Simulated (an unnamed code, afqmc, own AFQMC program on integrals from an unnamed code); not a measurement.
# The cost of calculations on Ge2H2

Ge2H2 has 4 atoms, and is taken here as neutral and with spin multiplicity 1. A run at the CCSDT(Q)/cc-pVDZ level (64 basis functions) needed 5.5 s in the unnamed code, on 1 thread of an Arm Neoverse V2.

Neighbour distances: Ge–Ge 2.29 Å, Ge–H 1.54 Å. The geometry need not be a minimum. Single points, run with the unnamed code. Hardware for each run: 1 thread of an Arm Neoverse V2.

| Method | Basis | Energy (hartree) | Correlation energy (hartree) | Wall time | Notes |
| --- | --- | --- | --- | --- | --- |
| PBE | cc-pVDZ (64 functions) | −4154.45377 | – | 13 s | unrestricted |
| revPBE | cc-pVDZ (64 functions) | −4154.76921 | – | 14 s | unrestricted |
| B97M-V | cc-pVDZ (64 functions) | −4154.29504 | – | 56 s | unrestricted |
| r²SCAN | cc-pVDZ (64 functions) | −4155.05764 | – | 24 s | unrestricted |
| HF | cc-pVDZ (64 functions) | −4151.77614 | – | 9.0 s | unrestricted |
| B3LYP | cc-pVDZ (64 functions) | −4155.18125 | – | 14 s | unrestricted |
| PBE0 | cc-pVDZ (64 functions) | −4154.55802 | – | 9.0 s | unrestricted |
| ωB97M-V | cc-pVDZ (64 functions) | −4154.84603 | – | 22 s | unrestricted |
| B2PLYP | cc-pVDZ (64 functions) | −4154.24406 | – | 11 s | 28 frozen orbitals; unrestricted |
| MP2 | STO-3G (38 functions) | −4104.63711 | −0.08423 | 0.60 s | no frozen orbitals; also forces |
| RPA@PBE | cc-pVDZ (64 functions) | −4152.05525 | −0.32251 | 25 s | 28 frozen orbitals; unrestricted |
| SC-NEVPT2(4,5) | cc-pVDZ (64 functions) | −4151.93933 | – | 11 s | frozen core; also forces |
| CCSD(T) | cc-pVDZ (64 functions) | −4151.97579 | −0.20582 | 2.5 s | 28 frozen orbitals |
| CCSDT | cc-pVDZ (64 functions) | −4151.97703 | −0.20706 | 20 s | 28 frozen orbitals; also forces |
| CCSDT(Q) | cc-pVDZ (64 functions) | −4151.97766 | −0.20769 | 5.5 s | 28 frozen orbitals |

With matching settings and hardware, CCSDT/cc-pVDZ took about 1.9 times as long as SC-NEVPT2(4,5)/cc-pVDZ. No ratio to SC-NEVPT2(4,5)/cc-pVDZ is drawn for CCSD(T)/cc-pVDZ or CCSDT(Q)/cc-pVDZ, since the runs differ in settings. ⟨S²⟩ of the unrestricted determinant reaches 0.73, against 0.00 for a pure spin state. CCSDT(Q)/cc-pVDZ lies 1.87 millihartree below CCSD(T)/cc-pVDZ.

The geometry is the same as above. Single point, computed with afqmc (an in-house AFQMC program). Settings: cc-pVDZ (64 functions); unrestricted; 10 correlated electrons; integrals made beforehand. AFQMC/HF (phaseless, with the HF trial state; statistical error 2.55 millihartree) result: energy −4151.97546 hartree.

The CCSDT(Q)/cc-pVDZ run was launched with `dft run in.yaml --threads 1 --pin off --events-out ev --progress --plain --max-ram 1382MiB`.

Each time is the wall time of a single run on a shared host, where other jobs can slow it. The times of the unnamed code are those of a development build of December 2026. Unless noted, its times include a search for a lower state from other starts. Results belong to these settings; their convergence is not shown here.
